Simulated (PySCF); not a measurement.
What KT3 and PBE0 cost for C13H21OPS

C13H21OPS (SMILES CC(C)(C)C(O)CP(C)(=S)c1ccccc1) has 37 atoms, and is taken here as neutral and with spin multiplicity 1. An NMR calculation at the PBE0/pcSseg-2 level (884 basis functions) finished in 99 s in PySCF, on 4 threads of an Arm Neoverse V1. Every run below took under five minutes.

Neighbour distances include: P–S 1.97 Å, C–P 1.82 to 1.83 Å, C–O 1.40 Å, C–C 1.39 to 1.54 Å. NMR calculations, run with PySCF 2.14.0 (with in-house routines). Settings: pcSseg-2 (884 functions); density fitting. Each one ran with 4 threads of an Arm Neoverse V1.

Method  Mean C shielding (ppm)  Mean H shielding (ppm)  HOMO–LUMO gap (eV)  Wall time
KT3     102.2                   28.43                   3.57                49 s
PBE0    99.2                    28.27                   5.42                99 s

No cost ratio is given, since the runs differ in settings.

Times are wall-clock times, each measured once on a shared host, where other jobs can slow it. Results belong to these settings; their convergence is not shown here.
